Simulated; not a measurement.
# The cost of calculations on YPb2

The system is a crystal of composition YPb2. A run at the r²SCAN level (6 atoms, 8×8×4 k mesh) finished in 55 s, on 1 thread of an Arm Neoverse V1. Every run below took under a minute.

Starting cell: 6 atoms, space group P4/nmm, edges of 4.324, 4.324 and 8.784 Å, angles of 90°, 27.37 Å³ per atom. Relaxation of cell and atoms, run with an electronic-structure code. Settings: plane waves to 420 eV with PAW; a 4×4×2 k mesh; no spin polarisation. PBE took 40 s on 1 thread of an Arm Neoverse V1. Result: relaxed volume 30.26 Å³/atom, no gap.

Another cell: 6 atoms, space group P4/nmm, edges of 4.544, 4.544 and 8.832 Å, angles of 90°, 30.39 Å³ per atom. Single point with forces and stress, computed with an electronic-structure code. Settings: plane waves to 500 eV with PAW; an 8×8×4 k mesh; no spin polarisation. r²SCAN took 55 s on 1 thread of an Arm Neoverse V1. Result: no gap, pressure −1.0 GPa, largest force 0.029 eV/Å.

The r²SCAN run was launched with `dft run input.yaml --threads 1 --pin off --max-ram 2560MiB --backend cpu --events-out ev --progress --plain --runs-dir out`.

Times are wall-clock times, each measured once on a host shared with other jobs, which makes it rough. The program was a development build of December 2026, and later builds may differ in speed. Results belong to these settings; their convergence is not shown here.
